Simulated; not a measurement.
# Timings for Pb4S3: PBE, B3LYP and more

Pb4S3 has 7 atoms, and is taken here with a charge of −1 and with spin multiplicity 2. A run at the B3LYP-D4/def2-SVP level (158 basis functions) needed 22 s, on 4 threads of an Arm Neoverse V1, building on an earlier run. Every run below took under a minute.

Neighbour distances: Pb–Pb 3.38 Å, Pb–S 2.69 to 2.73 Å. Single points, run with an electronic-structure code. Settings: def2-SVP (158 functions); unrestricted; no search from other starts; core potential. Hardware for each run: 4 threads of an Arm Neoverse V1.

| Method | Energy (hartree) | Wall time | Notes |
| --- | --- | --- | --- |
| PBE-D4 | −1965.70548 | 17 s | started from an earlier run |
| B3LYP-D4 | −1966.39578 | 22 s | started from an earlier run |
| PBE0-D4 | −1965.66204 | 27 s |  |

No ratio to PBE-D4 is drawn for B3LYP-D4 or PBE0-D4, because of different settings or a start from an earlier run. The highest filled level lies above zero in at least one run, where the extra charge is then held only by the finite basis.

The B3LYP-D4 run was launched with `dft run in.yaml --threads 4 --pin off --events-out ev --progress --plain --max-ram 4787MiB`.

Times are wall-clock times, each measured once on a host shared with other jobs, which makes it rough. The program was a development build of December 2026, and later builds may differ in speed. Results belong to these settings; their convergence is not shown here.
